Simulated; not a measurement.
C2H9GeNSi at 3 levels of theory: results, times and hardware

C2H9GeNSi (SMILES C=C[SiH2][GeH2][NH2]) has 14 atoms, and is taken here as neutral and with spin multiplicity 1. A run at the CCSD(T)/def2-SVP level (137 basis functions) finished in 77 s, on 2 threads of an AMD EPYC (Zen 3). Every run below took under five minutes.

Neighbour distances include: Ge–Si 2.41 Å, Ge–N 1.87 Å, Si–C 1.88 Å, C–C 1.35 Å. Single points, computed with an electronic-structure code. Each one ran with 2 threads of an AMD EPYC (Zen 3).

Method   Basis                       Energy (hartree)  Correlation energy (hartree)  Wall time  Notes
MP2      def2-TZVPP (309 functions)  −2500.70450       −0.93079                      36 s       17 frozen orbitals
CCSD(T)  def2-SVP (137 functions)    −2500.11049       −0.86069                      77 s       17 frozen orbitals

No cost ratio is given, since the runs differ in settings.

Another geometry was used too. Neighbour distances include: Ge–Si 2.36 Å, Ge–N 1.83 Å, Si–C 1.89 Å, C–C 1.32 Å. Single point, run with an electronic-structure code. Settings: def2-SVP (137 functions); no search from other starts. r²SCAN-D4 took 6.6 s on 2 threads of an AMD EPYC (Zen 3). Result: energy −2502.28399 hartree, HOMO–LUMO gap 4.33 eV.

The CCSD(T)/def2-SVP run was launched with:
    dft run input.yaml --threads 2 --pin off --max-ram 5220MiB --events-out events.jsonl --progress --plain --runs-dir runs

Each time is the wall time of a single run on a shared host, where other jobs can slow it. The program was a development build of December 2026, and later builds may differ in speed. Unless noted, its times include a search for a lower state from other starts. Results belong to these settings; their convergence is not shown here.
